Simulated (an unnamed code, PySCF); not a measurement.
# What LDA and CCSD(T) cost for C2H3F2N

C2H3F2N (SMILES N=CC(F)F) has 8 atoms, and is taken here as neutral and with spin multiplicity 1. A run at the CCSD(T)/def2-TZVPP level (197 basis functions) finished in 97 s in the unnamed code, on 2 threads of an Arm Neoverse V2.

Neighbour distances include: C–F 1.36 Å, C–N 1.26 Å, C–C 1.50 Å, N–H 1.02 Å. Single points, computed with the unnamed code. Each one ran with 2 threads of an Arm Neoverse V2.

| Method | Basis | Energy (hartree) | Correlation energy (hartree) | HOMO–LUMO gap (eV) | Dipole (D) | Wall time | Notes |
| --- | --- | --- | --- | --- | --- | --- | --- |
| LDA | def2-TZVPP (197 functions) | −330.14535 | – | 4.37 | – | 1.1 s |  |
| revPBE-D4 | def2-TZVPP (197 functions) | −332.48191 | – | 4.63 | – | 2.2 s |  |
| B97M-V | def2-TZVPP (197 functions) | −332.48993 | – | 5.46 | – | 9.0 s |  |
| r²SCAN-D4 | def2-TZVPP (197 functions) | −332.41353 | – | 5.12 | 1.77 | 4.7 s | also forces |
| HSE06-D4 | def2-TZVPP (197 functions) | −332.21332 | – | 6.52 | – | 2.9 s |  |
| PBE0-D4 | def2-TZVPP (197 functions) | −332.22848 | – | 7.32 | – | 2.6 s |  |
| r²SCANh-D4 | def2-TZVPP (197 functions) | −332.39485 | – | 6.14 | – | 4.8 s |  |
| B2PLYP | def2-TZVPP (197 functions) | −332.35665 | – | – | – | 4.7 s | 5 frozen orbitals |
| MP2 | def2-QZVPP (375 functions) | −332.04114 | −1.09850 | – | – | 19 s | 5 frozen orbitals |
| RPA@PBE | def2-TZVPP (197 functions) | −332.43616 | −1.56695 | – | – | 4.5 s | 5 frozen orbitals |
| CCSD(T) | def2-TZVPP (197 functions) | −332.00042 | −1.07230 | – | – | 97 s | 5 frozen orbitals |

On like hardware and at like settings, B2PLYP/def2-TZVPP took about 4.1 times as long as LDA/def2-TZVPP, RPA@PBE/def2-TZVPP about 3.9 times and CCSD(T)/def2-TZVPP about 84 times. No ratio to LDA/def2-TZVPP is drawn for r²SCAN-D4/def2-TZVPP or MP2/def2-QZVPP, since the runs differ in settings.

Another geometry was used too. Neighbour distances include: C–F 1.36 Å, C–N 1.25 Å, C–C 1.51 Å, N–H 1.02 Å. TDDFT calculations with polarisability, run with PySCF 2.14.0 (with in-house routines). Settings: density fitting. Each one ran with 1 thread of an AMD EPYC 7B13 (Zen 3).

| Method | Basis | Lowest singlet excitation (eV) | HOMO–LUMO gap (eV) | Notes |
| --- | --- | --- | --- | --- |
| KT3 | 6-31G (51 functions) | 4.97 | 4.53 | 3 singlets and 5 triplets |
| PBE0 | def2-SVPD (130 functions) | 5.03 | 7.13 | 6 singlets and 2 triplets |

The CCSD(T)/def2-TZVPP run was launched with `dft run in.yaml --threads 2 --pin off --events-out ev --progress --plain --max-ram 4352MiB`.

Times are wall-clock times, each measured once on a shared host, where other jobs can slow it. The times of the unnamed code are those of a development build of December 2026. Unless noted, its times include a search for a lower state from other starts. Results belong to these settings; their convergence is not shown here.
